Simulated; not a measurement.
# C7H6O3Ru: results and run times by method

C7H6O3Ru has 17 atoms, and is taken here as neutral and with spin multiplicity 1. A run at the RPA@PBE/def2-SVP level (201 basis functions) finished in 11 s, on 4 threads of an Arm Neoverse V1, building on an earlier run.

Neighbour distances include: Ru–O 2.03 Å, Ru–C 1.85 to 2.33 Å, C–O 1.17 Å, C–C 1.43 to 1.45 Å. Single points, run with an electronic-structure code. Settings: no search from other starts. Each run used 4 threads of an Arm Neoverse V1.

| Method | Basis | Energy (hartree) | Correlation energy (hartree) | HOMO–LUMO gap (eV) | Wall time | Notes |
| --- | --- | --- | --- | --- | --- | --- |
| PBE-D4 | def2-SVP (201 functions) | −590.13046 | – | 2.33 | 4.3 s | core potential; started from an earlier run |
| r²SCAN-D4 | def2-TZVP (386 functions) | −591.02257 | – | 2.81 | 17 s | core potential; started from an earlier run |
| HF | STO-3G (83 functions) | −4884.57130 | – | 12.14 | 1.1 s |  |
| B3LYP-D4 | def2-TZVP (386 functions) | −591.27017 | – | 4.33 | 16 s | core potential; started from an earlier run |
| PBE0-D4 | def2-SVP (201 functions) | −590.06837 | – | 4.76 | 6.5 s | core potential; started from an earlier run |
| MP2 | def2-SVP (201 functions) | −588.84040 | −1.98142 | – | 5.5 s | 10 frozen orbitals; core potential; started from an earlier run |
| RPA@PBE | def2-SVP (201 functions) | −589.58892 | −2.86959 | – | 11 s | 10 frozen orbitals; core potential; started from an earlier run |

No ratio to PBE-D4/def2-SVP is drawn for the higher levels, because of different settings or a start from an earlier run.

The RPA@PBE/def2-SVP run was launched with `dft run in.yaml --threads 4 --pin off --events-out ev --progress --plain --max-ram 6963MiB`.

Each time is the wall time of a single run on a shared host, where other jobs can slow it. The times of the program are those of a development build of December 2026. Results belong to these settings; their convergence is not shown here.
